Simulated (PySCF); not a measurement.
# What B97-D and PBE0 cost for C7H4F2O

C7H4F2O (SMILES C#CC(c1cc1=O)C(F)F) has 14 atoms, and is taken here as neutral and with spin multiplicity 1. A TDDFT calculation at the PBE0/def2-SVPD level (241 basis functions) took 40 s in PySCF, on 1 thread of an Arm Neoverse V2. Every run below took under a minute.

Neighbour distances: C–F 1.35 Å, C–O 1.19 Å, C–C 1.20 to 1.54 Å, C–H 1.05 to 1.10 Å. TDDFT calculations with polarisability, run with PySCF 2.14.0 (with in-house routines). Settings: def2-SVPD (241 functions); density fitting. Each run used 1 thread of an Arm Neoverse V2.

| Method | Lowest singlet excitation (eV) | HOMO–LUMO gap (eV) | Wall time | Notes |
| --- | --- | --- | --- | --- |
| B97-D | 3.55 | 3.43 | 46 s | 3 singlets and 5 triplets |
| PBE0 | 4.24 | 5.81 | 40 s | 6 singlets and 2 triplets |

No cost ratio is given, since the runs differ in settings.

Times are wall-clock times, each measured once on a host shared with other jobs, which makes it rough. Results belong to these settings; their convergence is not shown here.
